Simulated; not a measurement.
# CH3MgO: results and run times by method

CH3MgO (SMILES [CH2+][O][MgH]) has 6 atoms, and is taken here with a charge of +1 and with spin multiplicity 1. A run at the CCSD(T)/def2-TZVPP level (136 basis functions) finished in 16 s, on 2 threads of an Arm Neoverse V2. Every run below took under a minute.

Neighbour distances: Mg–O 1.95 Å, C–O 1.22 Å, Mg–H 1.66 Å, C–H 1.10 Å. Single points, run with an electronic-structure code. Settings: def2-TZVPP (136 functions). Each run used 2 threads of an Arm Neoverse V2.
- PBE-D4: 1.1 s; energy −314.73033 hartree
- r²SCAN-D4: 2.4 s; energy −314.89837 hartree
- B3LYP-D4: 1.5 s; energy −315.02016 hartree
- PBE0-D4: 1.3 s; energy −314.75260 hartree, HOMO–LUMO gap 4.53 eV
- ωB97M-V: 5.5 s; energy −314.93562 hartree
- CCSD(T) (3 frozen orbitals): 16 s; energy −314.51883 hartree, correlation energy −0.61581 hartree

On like hardware and at like settings, r²SCAN-D4 took about 2.2 times as long as PBE-D4, ωB97M-V about 5.0 times and CCSD(T) about 14 times.

The CCSD(T) run was launched with `dft run in.yaml --threads 2 --pin off --events-out ev --progress --plain --max-ram 4352MiB`.

Each time is the wall time of a single run on a host shared with other jobs, which makes it rough. The program was a development build of December 2026, and later builds may differ in speed. Unless noted, its times include a search for a lower state from other starts. Results belong to these settings; their convergence is not shown here.
